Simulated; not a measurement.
The cost of calculations on C5H5FSe

C5H5FSe (SMILES Cc1ccc(F)[se]1) has 12 atoms, and is taken here as neutral and with spin multiplicity 1. A run at the CCSD(T)/def2-SVP level (141 basis functions) needed 19 s, on 2 threads of an Intel Xeon 6975P-C (Granite Rapids).

Neighbour distances: C–Se 1.89 to 1.90 Å, C–F 1.33 Å, C–C 1.37 to 1.50 Å, C–H 1.10 to 1.11 Å. Single points, run with an electronic-structure code. Each one ran with 2 threads of an Intel Xeon 6975P-C (Granite Rapids).

Method   Basis                       Energy (hartree)  Correlation energy (hartree)  Wall time  Notes
MP2      def2-TZVPP (304 functions)  −2692.92988       −1.32850                      11 s       15 frozen orbitals
CCSD(T)  def2-SVP (141 functions)    −2692.12638       −1.16061                      19 s       15 frozen orbitals

No cost ratio is given, since the runs differ in settings.

Another geometry was used too. Neighbour distances: C–Se 1.87 to 1.89 Å, C–F 1.34 Å, C–C 1.35 to 1.49 Å, C–H 1.08 to 1.09 Å. Single point, run with an electronic-structure code. Settings: def2-SVP (141 functions); no search from other starts. r²SCAN-D4 took 1.9 s on 2 threads of an Intel Xeon 6975P-C (Granite Rapids). Result: energy −2694.23637 hartree, HOMO–LUMO gap 4.43 eV.

The CCSD(T)/def2-SVP run was launched with:
    dft run input.yaml --threads 2 --pin off --max-ram 5220MiB --events-out events.jsonl --progress --plain --runs-dir runs

Each time is the wall time of a single run on a shared host, where other jobs can slow it. The times of the program are those of a development build of December 2026. Unless noted, its times include a search for a lower state from other starts. Results belong to these settings; their convergence is not shown here.
